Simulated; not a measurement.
How long does RPA@PBE take for PdAg3?

PdAg3 has 4 atoms, and is taken here as neutral and with spin multiplicity 2. A run at the RPA@PBE/def2-TZVP level (160 basis functions) needed 9.5 s, on 4 threads of an Arm Neoverse V2, building on an earlier run. Every run below took under a minute.

Neighbour distances: Ag–Ag 2.68 Å, Pd–Ag 2.63 to 2.64 Å. Single points, run with an electronic-structure code. Settings: unrestricted; no search from other starts. Each run used 4 threads of an Arm Neoverse V2.

Method      Basis                      Energy (hartree)  Correlation energy (hartree)  Dipole (D)  Wall time  Notes
PBE-D4      def2-TZVP (160 functions)  −569.02937        –                             0.54        4.0 s      core potential; started from an earlier run; also forces
revPBE-D4   def2-TZVP (160 functions)  −569.20870        –                             –           4.1 s      core potential; started from an earlier run
r²SCAN-D4   def2-TZVP (160 functions)  −569.14911        –                             –           9.5 s      core potential; started from an earlier run
HF          STO-3G (108 functions)     −20329.20676      –                             –           50 s
LC-ωPBE     def2-TZVP (160 functions)  −568.98602        –                             –           9.5 s      core potential; started from an earlier run
PBE0-D4     def2-TZVP (160 functions)  −568.92376        –                             –           6.0 s      core potential; started from an earlier run
r²SCAN0-D4  def2-TZVP (160 functions)  −568.96710        –                             –           13 s       core potential; started from an earlier run
MP2         def2-TZVP (160 functions)  −567.37605        −1.96345                      –           5.5 s      no frozen orbitals; core potential; started from an earlier run
RPA@PBE     def2-TZVP (160 functions)  −567.85861        −2.54800                      –           9.5 s      no frozen orbitals; core potential; started from an earlier run

No ratio to PBE-D4/def2-TZVP is drawn for the higher levels, since the runs differ in settings. ⟨S²⟩ of the unrestricted determinant reaches 4.27, against 0.75 for a pure spin state.

The RPA@PBE/def2-TZVP run was launched with:
    dft run in.yaml --threads 4 --pin off --events-out ev --progress --plain --max-ram 3916MiB

Times are wall-clock times, each measured once on a shared host, where other jobs can slow it. The times of the program are those of a development build of December 2026. The results hold for the settings shown, and need not be converged.
